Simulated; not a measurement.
# Sr2Ca25Ti27O81: results and run times by method

The system is a periodic cell of composition Sr2Ca25Ti27O81. A run at the HSE06 level (135 atoms, 1×1×1 k mesh) finished in 89 s, on one NVIDIA GB300 GPU and 8 threads of an Arm Neoverse V2. Every run below took under five minutes.

Cell: 135 atoms, space group P1, edges of 11.479 Å, angles of 90°, 11.21 Å³ per atom. Single point with forces, populations and analysis of states, computed with an electronic-structure code. Settings: plane waves to 420 eV with PAW; a 1×1×1 k mesh; no spin polarisation. HSE06 took 89 s on one NVIDIA GB300 GPU and 8 threads of an Arm Neoverse V2. Result: gap 3.79 eV, largest force 0.252 eV/Å.

Starting cell: 135 atoms, edges of 11.533 Å, angles of 90°, 11.36 Å³ per atom. Relaxation of the atoms and part of the cell, computed with an electronic-structure code. Further output: populations. Settings: plane waves to 420 eV with PAW; a 1×1×1 shifted k mesh; no spin polarisation. PBEsol took 49 s on one NVIDIA GB300 GPU and 8 threads of an Arm Neoverse V2. Result: relaxed volume 11.21 Å³/atom, gap 2.91 eV.

The HSE06 run was launched with `dft run in.yaml --threads 8 --pin off --max-ram 118750MiB --runs-dir r --events-out ev --progress --plain --backend cuda --devices 0,`.

Each time is the wall time of a single run on a shared host, where other jobs can slow it. Other jobs may have used the GPU too. The times of the program are those of a development build of December 2026. Gaps are read on the k mesh, which can miss the band edges. Results belong to these settings; their convergence is not shown here.
